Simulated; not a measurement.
# What PBE and r²SCAN cost for BeZr4Nb3

The system is a crystal of composition BeZr4Nb3. A run at the r²SCAN level (8 atoms, 6×6×6 k mesh) took 22 s, on 1 thread of an Arm Neoverse V1.

Cell: 8 atoms, space group Im-3m, edges of 5.866 Å, angles of 109.5°, 19.43 Å³ per atom. Single points with forces and stress, computed with an electronic-structure code. Settings: no spin polarisation. Hardware for each run: 1 thread of an Arm Neoverse V1.

| Method | Basis | k mesh | Gap (eV) | Pressure (GPa) | Wall time |
| --- | --- | --- | --- | --- | --- |
| PBE | PAW, 420 eV | 4×4×4 | none | 0.4 | 4.8 s |
| r²SCAN | PAW, 500 eV | 6×6×6 | none | −0.2 | 22 s |

No cost ratio is given, since the runs differ in settings.

The r²SCAN run was launched with `dft run input.yaml --threads 1 --pin off --max-ram 2560MiB --backend cpu --events-out ev --progress --plain --runs-dir out`.

Times are wall-clock times, each measured once on a host shared with other jobs, which makes it rough. The times of the program are those of a development build of December 2026. The results hold for the settings shown, and need not be converged.
